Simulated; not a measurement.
# InH at 16 levels of theory: results, times and hardware

InH has 2 atoms, and is taken here as neutral and with spin multiplicity 1. A run at the full CI/def2-TZVPP level (64 basis functions) took 4.5 s, on 1 thread of an Intel Xeon 6975P-C (Granite Rapids).

Neighbour distances: In–H 1.85 Å. The geometry need not be a minimum. Single points, computed with an electronic-structure code. Settings: core potential.

| Method | Basis | Energy (hartree) | Correlation energy (hartree) | HOMO–LUMO gap (eV) | Dipole (D) | Wall time | Hardware | Notes |
| --- | --- | --- | --- | --- | --- | --- | --- | --- |
| PBE | def2-TZVPP (64 functions) | −190.71458 | – | 2.35 | – | 0.54 s | 1 thread, Intel Xeon 6975P-C (Granite Rapids) |  |
| revPBE | def2-TZVPP (64 functions) | −190.77048 | – | – | – | 0.66 s | 1 thread, Intel Xeon 6975P-C (Granite Rapids) |  |
| r²SCAN | def2-TZVPP (64 functions) | −190.78016 | – | – | – | 1.2 s | 1 thread, Intel Xeon 6975P-C (Granite Rapids) |  |
| HF | def2-mTZVP (39 functions) | −189.77478 | – | 8.10 | 0.54 | 0.57 s | 1 thread, Arm Neoverse V1 | also forces |
| B3LYP | def2-TZVPP (64 functions) | −190.78978 | – | – | – | 0.63 s | 1 thread, Intel Xeon 6975P-C (Granite Rapids) |  |
| HSE06 | def2-TZVPP (64 functions) | −190.71006 | – | – | – | 0.48 s | 1 thread, Intel Xeon 6975P-C (Granite Rapids) |  |
| ωB97M-V | def2-TZVPP (64 functions) | −190.65631 | – | 7.44 | – | 2.1 s | 1 thread, Intel Xeon 6975P-C (Granite Rapids) |  |
| B2PLYP | def2-TZVPP (64 functions) | −190.43038 | – | – | – | 1.3 s | 1 thread, Intel Xeon 6975P-C (Granite Rapids) | 9 frozen orbitals |
| MP2 | def2-SVP (31 functions) | −189.81715 | −0.04527 | – | – | 0.36 s | 1 thread, Intel Xeon 6975P-C (Granite Rapids) | 9 frozen orbitals; unrestricted |
| RPA@PBE | def2-TZVPP (64 functions) | −189.89279 | −0.13281 | – | – | 1.3 s | 1 thread, Intel Xeon 6975P-C (Granite Rapids) | 9 frozen orbitals |
| MRCISD+Q(2,2) | def2-TZVPP (64 functions) | −189.85270 | – | – | – | 3.1 s | 1 thread, Intel Xeon 6975P-C (Granite Rapids) | frozen core |
| SC-NEVPT2(2,2) | def2-TZVPP (64 functions) | −189.83337 | – | – | – | 2.4 s | 1 thread, Intel Xeon 6975P-C (Granite Rapids) | frozen core |
| CCSD(T) | def2-TZVPP (64 functions) | −189.85051 | −0.07314 | – | – | 0.93 s | 1 thread, Intel Xeon 6975P-C (Granite Rapids) | 9 frozen orbitals |
| CCSD(T) | def2-QZVPP (112 functions) | −189.85385 | −0.07547 | – | – | 2.4 s | 1 thread, Arm Neoverse V2 | 9 frozen orbitals |
| BCCD(T) | def2-TZVPP (64 functions) | −189.85051 | −0.07314 | – | – | 1.2 s | 1 thread, Intel Xeon 6975P-C (Granite Rapids) | 9 frozen orbitals |
| CCSDT(Q) | def2-TZVPP (64 functions) | −189.85083 | −0.07345 | – | – | 4.1 s | 1 thread, Intel Xeon 6975P-C (Granite Rapids) | 9 frozen orbitals |
| full CI | def2-TZVPP (64 functions) | −189.85083 | – | – | – | 4.5 s | 1 thread, Intel Xeon 6975P-C (Granite Rapids) | 9 frozen orbitals |

On like hardware and at like settings, BCCD(T)/def2-TZVPP took about as long as r²SCAN/def2-TZVPP, CCSDT(Q)/def2-TZVPP about 3.5 times as long and full CI/def2-TZVPP about 3.9 times as long. No ratio to r²SCAN/def2-TZVPP is drawn for some of the others, because of different hardware or settings or a very short run. CCSDT(Q)/def2-TZVPP lies 0.32 millihartree below CCSD(T)/def2-TZVPP.

The full CI/def2-TZVPP run was launched with `dft run in.yaml --threads 1 --pin off --events-out ev --progress --plain --max-ram 2393MiB`.

Times are wall-clock times, each measured once on a shared host, where other jobs can slow it. The program was a development build of December 2026, and later builds may differ in speed. Unless noted, its times include a search for a lower state from other starts. Results belong to these settings; their convergence is not shown here.
